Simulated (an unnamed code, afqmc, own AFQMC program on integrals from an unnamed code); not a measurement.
# What PBE and CCSDTQ cost for WSi

WSi has 2 atoms, and is taken here as neutral and with spin multiplicity 1. A run at the CCSDTQ/def2-SVP level (50 basis functions) took 17 s in the unnamed code, on one NVIDIA H100 GPU and 2 threads of an AMD EPYC 7R13 (Zen 3).

Neighbour distances: W–Si 2.16 Å. The geometry need not be a minimum. Single points, run with the unnamed code. Settings: core potential.

| Method | Basis | Energy (hartree) | Correlation energy (hartree) | Wall time | Hardware | Notes |
| --- | --- | --- | --- | --- | --- | --- |
| PBE | def2-TZVPP (98 functions) | −356.29734 | – | 44 s | 1 thread, AMD EPYC 7R13 (Zen 3) | unrestricted |
| revPBE | def2-TZVPP (98 functions) | −356.42300 | – | 49 s | 1 thread, AMD EPYC 7R13 (Zen 3) | unrestricted |
| r²SCAN | def2-TZVPP (98 functions) | −356.40318 | – | 2.2 min | 1 thread, AMD EPYC 7R13 (Zen 3) | unrestricted |
| HF | def2-TZVPP (98 functions) | −355.15838 | – | 28 s | 1 thread, AMD EPYC 7R13 (Zen 3) | unrestricted |
| B3LYP | def2-TZVPP (98 functions) | −356.44076 | – | 23 s | 1 thread, AMD EPYC 7R13 (Zen 3) | unrestricted |
| PBE0 | def2-TZVPP (98 functions) | −356.26080 | – | 18 s | 1 thread, AMD EPYC 7R13 (Zen 3) | unrestricted |
| ωB97M-V | def2-TZVPP (98 functions) | −356.27398 | – | 57 s | 1 thread, AMD EPYC 7R13 (Zen 3) | unrestricted |
| B2PLYP | def2-TZVPP (98 functions) | −356.08802 | – | 48 s | 1 thread, AMD EPYC 7R13 (Zen 3) | 9 frozen orbitals; unrestricted |
| RPA@PBE | def2-TZVPP (98 functions) | −355.58937 | −0.48029 | 55 s | 1 thread, AMD EPYC 7R13 (Zen 3) | 9 frozen orbitals; unrestricted |
| MRCISD+Q(2,2) | def2-SVP (50 functions) | −355.26072 | – | 12 s | 1 thread, AMD EPYC 7R13 (Zen 3) | frozen core |
| CCSD(T) | def2-SVP (50 functions) | −355.28247 | −0.30021 | 11 s | 1 thread, AMD EPYC 7R13 (Zen 3) | 9 frozen orbitals; also forces |
| CCSDT(Q) | def2-TZVPP (98 functions) | −355.45687 | −0.36183 | 47 s | 1 × NVIDIA H100 + 2 threads, AMD EPYC 7R13 (Zen 3) | 9 frozen orbitals |
| CCSDTQ | def2-SVP (50 functions) | −355.28932 | −0.30705 | 17 s | 1 × NVIDIA H100 + 2 threads, AMD EPYC 7R13 (Zen 3) | 9 frozen orbitals |

No ratio to PBE/def2-TZVPP is drawn for the higher levels, because of different hardware or settings or searches for a lower state. ⟨S²⟩ of the unrestricted determinant reaches 2.46, against 0.00 for a pure spin state. CCSDTQ/def2-SVP lies 6.85 millihartree below CCSD(T)/def2-SVP.

The geometry is the same as above. Single points, run with afqmc (an in-house AFQMC program). Settings: def2-SVP (50 functions); 10 correlated electrons; integrals made beforehand.

| Method | Energy (hartree) | Hardware | Notes |
| --- | --- | --- | --- |
| AFQMC/HF | −355.26956 | 1 thread, AMD EPYC 7R43 (Zen 3) | phaseless, with the HF trial state; statistical error 3.25 millihartree |
| AFQMC/HF | −355.26983 | 1 × NVIDIA H100 + 2 threads, AMD EPYC 7R13 (Zen 3) | phaseless, with the HF trial state; statistical error 0.94 millihartree |

The CCSDTQ/def2-SVP run was launched with `dft run in.yaml --threads 2 --pin off --events-out ev --progress --plain --max-ram 16896MiB --backend cuda --devices 0, --max-vram 18GiB`.

Times are wall-clock times, each measured once on a host shared with other jobs, which makes it rough. Other jobs may have used the GPU too. The times of the unnamed code are those of a development build of December 2026. Unless noted, its times include a search for a lower state from other starts. The results hold for the settings shown, and need not be converged.
